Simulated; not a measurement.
# C5H11Al at 3 levels of theory: results, times and hardware

C5H11Al (SMILES C=[CH][Al]([CH3])[CH2]C) has 17 atoms, and is taken here as neutral and with spin multiplicity 1. A run at the CCSD(T)/def2-SVP level (143 basis functions) finished in 72 s, on 2 threads of an AMD EPYC (Zen 3). Every run below took under five minutes.

Neighbour distances: Al–C 1.97 to 1.98 Å, C–C 1.35 to 1.54 Å, C–H 1.11 to 1.12 Å. Single points, run with an electronic-structure code. Each run used 2 threads of an AMD EPYC (Zen 3).
- MP2 (def2-TZVPP, 351 functions; 10 frozen orbitals): 34 s; energy −438.66164 hartree, correlation energy −0.93672 hartree
- CCSD(T) (def2-SVP, 143 functions; 10 frozen orbitals): 72 s; energy −438.29726 hartree, correlation energy −0.86983 hartree

No ratio is drawn from the two times, since the runs differ in settings.

Another geometry was used too. Neighbour distances: Al–C 1.99 to 2.01 Å, C–C 1.33 to 1.54 Å, C–H 1.08 to 1.10 Å. Single point, computed with an electronic-structure code. Settings: def2-SVP (143 functions); no search from other starts. r²SCAN-D4 took 5.7 s on 2 threads of an AMD EPYC (Zen 3). Result: energy −439.18489 hartree, HOMO–LUMO gap 4.46 eV.

The CCSD(T)/def2-SVP run was launched with `dft run input.yaml --threads 2 --pin off --max-ram 5220MiB --events-out events.jsonl --progress --plain --runs-dir runs`.

Times are wall-clock times, each measured once on a host shared with other jobs, which makes it rough. The times of the program are those of a development build of December 2026. Unless noted, its times include a search for a lower state from other starts. Results belong to these settings; their convergence is not shown here.
